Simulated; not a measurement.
# In8Sn16Sb8: results and run times by method

The system is an interface cell of composition In8Sn16Sb8. A run at the HSE06 level (32 atoms, 4×3×1 k mesh) finished in 1.9 min, on one NVIDIA H100 GPU and 4 threads of an AMD EPYC 7R13 (Zen 3). Every run below took under five minutes.

Cell: 32 atoms, edges of 4.624, 6.540 and 36.903 Å, angles of 90°. Single points with forces, populations and analysis of states, computed with an electronic-structure code. Settings: a 4×3×1 k mesh; no spin polarisation. Hardware for each run: one NVIDIA H100 GPU and 4 threads of an AMD EPYC 7R13 (Zen 3).

| Method | Basis | Gap (eV) | Largest force (eV/Å) | Wall time |
| --- | --- | --- | --- | --- |
| r²SCAN | PAW, 500 eV | 0.02 | 0.032 | 6.8 s |
| HSE06 | PAW, 420 eV | 0.02 | 0.063 | 1.9 min |

No ratio is drawn from the two times, since the runs differ in settings.

The HSE06 run was launched with `dft run in.yaml --threads 4 --pin off --max-ram 42750MiB --runs-dir r --events-out ev --progress --plain --backend cuda --devices 0, --max-vram 37GiB`.

Each time is the wall time of a single run on a shared host, where other jobs can slow it. Other jobs may have used the GPU too. The program was a development build of December 2026, and later builds may differ in speed. Gaps lie between the cell's highest filled and lowest empty level on the k mesh. Results belong to these settings; their convergence is not shown here.
